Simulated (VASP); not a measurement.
# How long does r²SCAN take for As2Se?

The system is a crystal of composition As2Se. A relaxation of cell and atoms at the r²SCAN level (3 atoms, 6×6×6 k mesh) finished in 24 min in VASP, with 1 MPI rank on an AMD EPYC (Zen 3).

Starting cell: 3 atoms, space group I4/mmm, edges of 5.318 Å, angles of 138.6°, 138.6° and 59.9°, 21.66 Å³ per atom. Relaxations of cell and atoms, computed with VASP 6.6.1. Settings: a 6×6×6 k mesh; no spin polarisation.

| Method | Basis | Relaxed volume (Å³/atom) | Gap (eV) | Wall time | Hardware |
| --- | --- | --- | --- | --- | --- |
| PBE | PAW (As, Se), 600 eV | 19.97 | none | 88 s | 1 MPI rank, Intel Xeon Platinum 8259CL (Cascade Lake) |
| r²SCAN | PAW (As, Se), 550 eV | 19.75 | none | 24 min | 1 MPI rank, AMD EPYC (Zen 3) |

No ratio is drawn from the two times, since the runs differ in hardware and settings. The time of r²SCAN includes a first relaxation with PBE, which took 14 min.

Each step of the r²SCAN run was launched with `mpirun -np 1 vasp_std > vasp.out`.

Times are wall-clock times, each measured once on a host shared with other jobs, which makes it rough. Results belong to these settings; their convergence is not shown here.
